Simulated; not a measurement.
# Hg4O5 at 7 levels of theory: results, times and hardware

Hg4O5 has 9 atoms, and is taken here as neutral and with spin multiplicity 1. A run at the RPA@PBE/def2-TZVP level (327 basis functions) took 73 s, on 4 threads of an Arm Neoverse V1, building on an earlier run. Every run below took under five minutes.

Neighbour distances: Hg–Hg 3.00 to 3.15 Å, Hg–O 2.00 to 2.17 Å, O–O 1.27 to 1.31 Å. No bond of normal length joins Hg4O3 and O2, which come within 1.82 Å. Single points, run with an electronic-structure code. Settings: def2-TZVP (327 functions); no search from other starts; core potential; started from an earlier run. Each run used 4 threads of an Arm Neoverse V1.

| Method | Energy (hartree) | Correlation energy (hartree) | HOMO–LUMO gap (eV) | Wall time | Notes |
| --- | --- | --- | --- | --- | --- |
| PBE-D4 | −989.81559 | – | 0.45 | 8.0 s |  |
| B97M-V | −989.83427 | – | 0.60 | 31 s |  |
| r²SCAN-D4 | −990.09201 | – | 0.56 | 18 s |  |
| PBE0-D4 | −989.55027 | – | 1.82 | 23 s |  |
| r²SCANh-D4 | −989.94136 | – | 1.09 | 26 s |  |
| MP2 | −987.19524 | −3.09012 | – | 59 s | 5 frozen orbitals |
| RPA@PBE | −988.09919 | −4.22763 | – | 73 s | 5 frozen orbitals |

No ratio to PBE-D4 is drawn for the higher levels, because of a start from an earlier run.

The RPA@PBE run was launched with `dft run in.yaml --threads 4 --pin off --events-out ev --progress --plain --max-ram 4787MiB`.

Each time is the wall time of a single run on a shared host, where other jobs can slow it. The times of the program are those of a development build of December 2026. Results belong to these settings; their convergence is not shown here.
